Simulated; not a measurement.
# BSiH3OBrCl: results and run times by method

BSiH3OBrCl (SMILES [OH2+][SiH]=[B-](Cl)Br) has 8 atoms, and is taken here as neutral and with spin multiplicity 1. A run at the r²SCAN-D4/def2-SVP level (111 basis functions) finished in 5.4 s, on 2 threads of an AMD EPYC (Zen 3). Every run below took under ten seconds.

Neighbour distances include: B–Br 1.97 Å, B–Cl 1.78 Å, Si–O 2.17 Å, B–Si 1.88 Å. Single points, run with an electronic-structure code. Hardware for each run: 2 threads of an AMD EPYC (Zen 3).
- r²SCAN-D4 (def2-SVP, 111 functions; no search from other starts): 5.4 s; energy −3425.00368 hartree
- HF (STO-3G, 49 functions): 1.3 s; energy −3384.78815 hartree

No ratio is drawn from the two times, since the runs differ in settings.

The r²SCAN-D4/def2-SVP run was launched with `dft run input.yaml --threads 2 --pin off --max-ram 4350MiB --events-out events.jsonl --progress --plain --runs-dir runs`.

Times are wall-clock times, each measured once on a shared host, where other jobs can slow it. The times of the program are those of a development build of December 2026. Unless noted, its times include a search for a lower state from other starts. Results belong to these settings; their convergence is not shown here.
